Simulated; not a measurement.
The cost of calculations on SnSiH3OBr

SnSiH3OBr (SMILES [SiH3][O][Sn][Br]) has 7 atoms, and is taken here as neutral and with spin multiplicity 1. A run at the CCSD(T)/def2-TZVPP level (213 basis functions) finished in 2.6 min, on 4 threads of an Arm Neoverse V1. Every run below took under five minutes.

Neighbour distances: Sn–Br 2.54 Å, Sn–O 1.96 Å, Si–O 1.64 Å, Si–H 1.49 Å. Single points, run with an electronic-structure code. Settings: core potential. Each run used 4 threads of an Arm Neoverse V1.

Method     Basis                       Energy (hartree)  Correlation energy (hartree)  HOMO–LUMO gap (eV)  Dipole (D)  Wall time  Notes
LDA        def2-TZVPP (213 functions)  −3149.54080       –                             3.26                –           1.2 s
revPBE-D4  def2-TZVPP (213 functions)  −3154.90607       –                             3.35                –           2.0 s
B97M-V     def2-TZVPP (213 functions)  −3154.59205       –                             3.59                –           9.0 s
r²SCAN-D4  def2-TZVPP (213 functions)  −3155.15649       –                             3.67                2.70        5.5 s      also forces
HSE06-D4   def2-TZVPP (213 functions)  −3154.65164       –                             4.31                –           3.7 s
LC-ωPBE    def2-TZVPP (213 functions)  −3154.68225       –                             9.45                –           2.8 s
PBE0-D4    def2-TZVPP (213 functions)  −3154.65892       –                             5.06                –           3.5 s
PBE-QIDH   def2-TZVPP (213 functions)  −3154.05162       –                             –                   –           6.0 s      19 frozen orbitals
MP2        def2-QZVPP (388 functions)  −3153.06064       −1.49989                      –                   –           17 s       19 frozen orbitals
RPA@PBE    def2-TZVPP (213 functions)  −3152.85289       −1.42644                      –                   –           5.5 s      19 frozen orbitals
CCSD(T)    def2-TZVPP (213 functions)  −3152.48138       −0.98550                      –                   –           2.6 min    19 frozen orbitals

With matching settings and hardware, PBE-QIDH/def2-TZVPP took about 4.8 times as long as LDA/def2-TZVPP, RPA@PBE/def2-TZVPP about 4.4 times and CCSD(T)/def2-TZVPP about 120 times. No ratio to LDA/def2-TZVPP is drawn for r²SCAN-D4/def2-TZVPP or MP2/def2-QZVPP, since the runs differ in settings.

The CCSD(T)/def2-TZVPP run was launched with:
    dft run in.yaml --threads 4 --pin off --events-out ev --progress --plain --max-ram 10444MiB

Times are wall-clock times, each measured once on a host shared with other jobs, which makes it rough. The times of the program are those of a development build of December 2026. Unless noted, its times include a search for a lower state from other starts. Results belong to these settings; their convergence is not shown here.
